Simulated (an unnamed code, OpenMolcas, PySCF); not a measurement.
What PBE and CCSD(T) cost for H2Se2

H2Se2 (SMILES [SeH][SeH]) has 4 atoms, and is taken here as neutral and with spin multiplicity 1. A run at the CCSD(T)/def2-TZVPP level (124 basis functions) needed 6.5 s in the unnamed code, on 2 threads of an Arm Neoverse V2.

Neighbour distances: Se–Se 2.32 Å, Se–H 1.47 Å. Single points, computed with the unnamed code. Each run used 2 threads of an Arm Neoverse V2.

Method     Basis                       Energy (hartree)  Correlation energy (hartree)  HOMO–LUMO gap (eV)  Dipole (D)  Wall time  Notes
LDA        def2-TZVPP (124 functions)  −4797.46026       –                             3.39                –           0.60 s
revPBE-D4  def2-TZVPP (124 functions)  −4803.93147       –                             3.54                –           1.1 s
B97M-V     def2-TZVPP (124 functions)  −4803.44049       –                             4.18                –           4.8 s
r²SCAN-D4  def2-TZVPP (124 functions)  −4804.29511       –                             3.93                0.88        3.0 s      also forces
BHLYP-D4   def2-TZVPP (124 functions)  −4804.29415       –                             7.49                –           1.6 s
HSE06-D4   def2-TZVPP (124 functions)  −4803.75821       –                             4.77                –           1.7 s
PBE0-D4    def2-TZVPP (124 functions)  −4803.75230       –                             5.54                –           1.8 s
PBE-QIDH   def2-TZVPP (124 functions)  −4803.11333       –                             –                   –           3.1 s      18 frozen orbitals
MP2        def2-QZVPP (238 functions)  −4802.11270       −1.15580                      –                   –           9.0 s      18 frozen orbitals
RPA@PBE    def2-TZVPP (124 functions)  −4801.66727       −0.84334                      –                   –           2.0 s      18 frozen orbitals
CCSD(T)    def2-TZVPP (124 functions)  −4801.44723       −0.58588                      –                   –           6.5 s      18 frozen orbitals

On like hardware and at like settings, PBE-QIDH/def2-TZVPP took about 3.0 times as long as revPBE-D4/def2-TZVPP, RPA@PBE/def2-TZVPP about 1.9 times and CCSD(T)/def2-TZVPP about 6.2 times. No ratio to revPBE-D4/def2-TZVPP is drawn for r²SCAN-D4/def2-TZVPP or MP2/def2-QZVPP, since the runs differ in settings.

Another geometry was used too. Neighbour distances: Se–Se 2.28 Å, Se–H 1.46 Å. Single points, run with PySCF 2.14.0. Settings: STO-3G (38 functions). Each run used 1 thread of an Arm Neoverse V1.

Method   Energy (hartree)  Correlation energy (hartree)  HOMO–LUMO gap (eV)  Dipole (D)  Notes
PBE      −4750.09515       –                             4.84                1.55
r²SCAN   −4751.11073       –                             5.33                1.61
PBE0     −4750.51701       –                             7.23                1.64
B2PLYP   −4750.28972       –                             –                   –           18 frozen orbitals
MP2      −4748.31195       −0.04018                      –                   –           18 frozen orbitals
CISD     −4748.32874       −0.05697                      –                   –           18 frozen orbitals
CCSD(T)  −4748.33082       −0.05906                      –                   –           18 frozen orbitals
CCSDT    −4748.33091       −0.05914                      –                   –           18 frozen orbitals

Neighbour distances: Se–Se 2.28 Å, Se–H 1.46 Å. Single points, computed with OpenMolcas 26.06. Settings: def2-SVP (74 functions). Each run used 1 thread of an Arm Neoverse V2.

Method   Energy (hartree)  Correlation energy (hartree)  HOMO–LUMO gap (eV)  Dipole (D)  Notes
PBE      −4803.00193       –                             3.78                0.98        also forces
HF       −4800.26169       –                             12.20               1.12        also forces
PBE0     −4803.15677       –                             5.88                1.06        also forces
CCSD(T)  −4800.76101       −0.49932                      –                   –           18 frozen orbitals

At the same numerical settings on the same kind of machine, PBE0 took about as long as PBE. No ratio to PBE is drawn for CCSD(T), since the runs differ in settings.

The CCSD(T)/def2-TZVPP run was launched with:
    dft run in.yaml --threads 2 --pin off --events-out ev --progress --plain --max-ram 4352MiB

Times are wall-clock times, each measured once on a host shared with other jobs, which makes it rough. The unnamed code was a development build of December 2026, and later builds may differ in speed. Unless noted, its times include a search for a lower state from other starts. Results belong to these settings; their convergence is not shown here.
